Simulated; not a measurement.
# What r²SCAN and CCSD(T) cost for C5H6FNO

C5H6FNO (SMILES N#CC1CCOC1F) has 14 atoms, and is taken here as neutral and with spin multiplicity 1. A run at the CCSD(T)/def2-SVP level (142 basis functions) took 76 s, on 2 threads of an Arm Neoverse V2. Every run below took under five minutes.

Neighbour distances include: C–F 1.39 Å, C–O 1.38 to 1.45 Å, C–N 1.17 Å, C–C 1.46 to 1.55 Å. Single points, computed with an electronic-structure code. Each run used 2 threads of an Arm Neoverse V2.

| Method | Basis | Energy (hartree) | Correlation energy (hartree) | Wall time | Notes |
| --- | --- | --- | --- | --- | --- |
| MP2 | def2-TZVPP (332 functions) | −423.21458 | −1.48157 | 20 s | 8 frozen orbitals |
| CCSD(T) | def2-SVP (142 functions) | −422.51676 | −1.27662 | 76 s | 8 frozen orbitals |

No cost ratio is given, since the runs differ in settings.

Another geometry was used too. Neighbour distances include: C–F 1.39 Å, C–O 1.36 to 1.42 Å, C–N 1.14 Å, C–C 1.44 to 1.55 Å. Single point, computed with an electronic-structure code. Settings: def2-SVP (142 functions); no search from other starts. r²SCAN-D4 took 3.9 s on 2 threads of an Arm Neoverse V2. Result: energy −423.39149 hartree, HOMO–LUMO gap 7.38 eV.

The CCSD(T)/def2-SVP run was launched with `dft run input.yaml --threads 2 --pin off --max-ram 5220MiB --events-out events.jsonl --progress --plain --runs-dir runs`.

Times are wall-clock times, each measured once on a shared host, where other jobs can slow it. The program was a development build of December 2026, and later builds may differ in speed. Unless noted, its times include a search for a lower state from other starts. Results belong to these settings; their convergence is not shown here.
